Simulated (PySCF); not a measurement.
# What CAM-B3LYP and PBE0 cost for CHGaO2

CHGaO2 has 5 atoms, and is taken here as neutral and with spin multiplicity 1. An NMR calculation at the PBE0/aug-pcSseg-2 level (258 basis functions) finished in 55 s in PySCF, on 1 thread of an Arm Neoverse N1. Every run below took under a minute.

Neighbour distances: Ga–O 2.15 Å, Ga–C 2.47 Å, C–O 1.26 Å, C–H 1.10 Å. TDDFT calculation with polarisability, computed with PySCF 2.14.0 (with in-house routines). Settings: def2-TZVPD (180 functions); density fitting. CAM-B3LYP (6 singlets and 2 triplets) took 29 s on 1 thread of an Arm Neoverse N1. Result: lowest singlet excitation 4.52 eV, HOMO–LUMO gap 7.63 eV.

The geometry is the same as above. NMR calculation with field gradients, computed with PySCF 2.14.0 (with in-house routines). Settings: aug-pcSseg-2 (258 functions); density fitting. PBE0 took 55 s on 1 thread of an Arm Neoverse N1. Result: mean C shielding −8.7 ppm, mean H shielding 22.61 ppm, HOMO–LUMO gap 5.39 eV.

Times are wall-clock times, each measured once on a shared host, where other jobs can slow it. Results belong to these settings; their convergence is not shown here.
